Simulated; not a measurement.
Timings for CH3B2O: PBE, CCSD(T) and more

CH3B2O has 7 atoms, and is taken here as neutral and with spin multiplicity 2. A run at the CCSD(T)/def2-TZVPP level (166 basis functions) needed 85 s, on 2 threads of an Arm Neoverse V2.

Neighbour distances include: B–O 1.31 Å, B–C 1.40 Å, B–B 1.53 Å, O–H 0.96 Å. Single points, run with an electronic-structure code. Settings: def2-TZVPP (166 functions); unrestricted. Each run used 2 threads of an Arm Neoverse V2.

Method     Energy (hartree)  Correlation energy (hartree)  Wall time  Notes
PBE-D4     −164.62425        –                             2.3 s
r²SCAN-D4  −164.74176        –                             5.5 s
B3LYP-D4   −164.85435        –                             3.2 s
PBE0-D4    −164.63413        –                             3.4 s
ωB97M-V    −164.76497        –                             9.5 s
CCSD(T)    −164.47068        −0.61273                      85 s       4 frozen orbitals

No ratio to PBE-D4 is drawn for the higher levels, because of different settings or searches for a lower state. ⟨S²⟩ of the unrestricted determinant reaches 1.15, against 0.75 for a pure spin state. The T1 diagnostic reaches 0.049, so coupled cluster is less dependable here than usual.

The CCSD(T) run was launched with:
    dft run in.yaml --threads 2 --pin off --events-out ev --progress --plain --max-ram 4352MiB

Times are wall-clock times, each measured once on a host shared with other jobs, which makes it rough. The times of the program are those of a development build of December 2026. Unless noted, its times include a search for a lower state from other starts. The results hold for the settings shown, and need not be converged.
